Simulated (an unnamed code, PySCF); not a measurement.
The cost of calculations on GaSi2NH8

GaSi2NH8 (SMILES [SiH3][N]([SiH3])[GaH2]) has 12 atoms, and is taken here as neutral and with spin multiplicity 1. A run at the CCSD(T)/def2-TZVPP level (275 basis functions) took 2.0 min in the unnamed code, on 4 threads of an Intel Xeon at 2.6 GHz.

Neighbour distances: Ga–N 1.85 Å, Si–N 1.73 Å, Ga–H 1.56 Å, Si–H 1.49 Å. Single points, run with the unnamed code. Each run used 4 threads of an Intel Xeon at 2.6 GHz.

Method     Basis                       Energy (hartree)  Correlation energy (hartree)  HOMO–LUMO gap (eV)  Dipole (D)  Wall time  Notes
LDA        def2-TZVPP (275 functions)  −2557.61492       –                             4.24                –           1.4 s
BLYP-D4    def2-TZVPP (275 functions)  −2563.53628       –                             4.32                –           2.1 s
B97M-V     def2-TZVPP (275 functions)  −2562.96304       –                             4.78                –           8.0 s
r²SCAN-D4  def2-TZVPP (275 functions)  −2563.38941       –                             4.91                0.81        4.3 s      also forces
HSE06-D4   def2-TZVPP (275 functions)  −2562.90380       –                             5.62                –           3.9 s
LC-ωPBE    def2-TZVPP (275 functions)  −2563.02246       –                             11.12               –           3.0 s
PBE0-D4    def2-TZVPP (275 functions)  −2562.92193       –                             6.38                –           3.5 s
PBE-QIDH   def2-TZVPP (275 functions)  −2562.40517       –                             –                   –           6.0 s      20 frozen orbitals
MP2        def2-QZVPP (526 functions)  −2561.36389       −0.98235                      –                   –           30 s       20 frozen orbitals
RPA@PBE    def2-TZVPP (275 functions)  −2561.47058       −1.23092                      –                   –           4.7 s      20 frozen orbitals
CCSD(T)    def2-TZVPP (275 functions)  −2561.09704       −0.77790                      –                   –           2.0 min    20 frozen orbitals

At the same numerical settings on the same kind of machine, PBE-QIDH/def2-TZVPP took about 4.1 times as long as LDA/def2-TZVPP, RPA@PBE/def2-TZVPP about 3.2 times and CCSD(T)/def2-TZVPP about 84 times. No ratio to LDA/def2-TZVPP is drawn for r²SCAN-D4/def2-TZVPP or MP2/def2-QZVPP, since the runs differ in settings.

Neighbour distances: Ga–N 1.85 Å, Si–N 1.73 Å, Ga–H 1.56 Å, Si–H 1.49 Å. Single points, run with PySCF 2.14.0. Each run used 1 thread of an Arm Neoverse N1.

Method  Basis                      Energy (hartree)  Correlation energy (hartree)  HOMO–LUMO gap (eV)  Dipole (D)  Notes
SVWN5   cc-pVDZ (117 functions)    −2557.52848       –                             4.19                0.54        also forces
HF      def2-SVP (122 functions)   −2559.79365       –                             12.25               1.06        also forces
PBE0    def2-SVP (122 functions)   −2562.38946       –                             6.40                0.80        also forces
B2PLYP  def2-TZVP (201 functions)  −2562.82033       –                             –                   –           20 frozen orbitals
MP2     def2-SVPD (170 functions)  −2560.42120       −0.62001                      –                   –           20 frozen orbitals; also forces

The CCSD(T)/def2-TZVPP run was launched with:
    dft run in.yaml --threads 4 --pin off --events-out ev --progress --plain --max-ram 10444MiB

Times are wall-clock times, each measured once on a shared host, where other jobs can slow it. The unnamed code was a development build of December 2026, and later builds may differ in speed. Unless noted, its times include a search for a lower state from other starts. The results hold for the settings shown, and need not be converged.
